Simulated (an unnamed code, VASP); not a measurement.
The cost of calculations on Zn6Si4S6

The system is an interface cell of composition Zn6Si4S6. A run at the HSE06 level (16 atoms, 4×3×1 k mesh) took 11 s in the unnamed code, on one NVIDIA GB300 GPU and 8 threads of an Arm Neoverse V2.

Cell: 16 atoms, edges of 3.842, 5.433 and 15.104 Å, angles of 90°. Single point with forces, populations and analysis of states, computed with the unnamed code. Settings: plane waves to 420 eV with PAW; a 4×3×1 k mesh; no spin polarisation. HSE06 took 11 s on one NVIDIA GB300 GPU and 8 threads of an Arm Neoverse V2. Result: gap 2.18 eV, largest force 0.266 eV/Å.

The cell is the same as above. Single point with forces, stress and fields on a grid, computed with VASP 6.6.1. Settings: plane waves to 400 eV with PAW (S, Si, Zn); a 6×4×2 k mesh; no spin polarisation; PBEsol. Result: gap 1.33 eV, largest force 0.017 eV/Å.

The HSE06 run was launched with:
    dft run in.yaml --threads 8 --pin off --max-ram 118750MiB --runs-dir r --events-out ev --progress --plain --backend cuda --devices 0,

Each time is the wall time of a single run on a shared host, where other jobs can slow it. Other jobs may have used the GPU too. The times of the unnamed code are those of a development build of December 2026. Gaps lie between the cell's highest filled and lowest empty level on the k mesh. The results hold for the settings shown, and need not be converged.
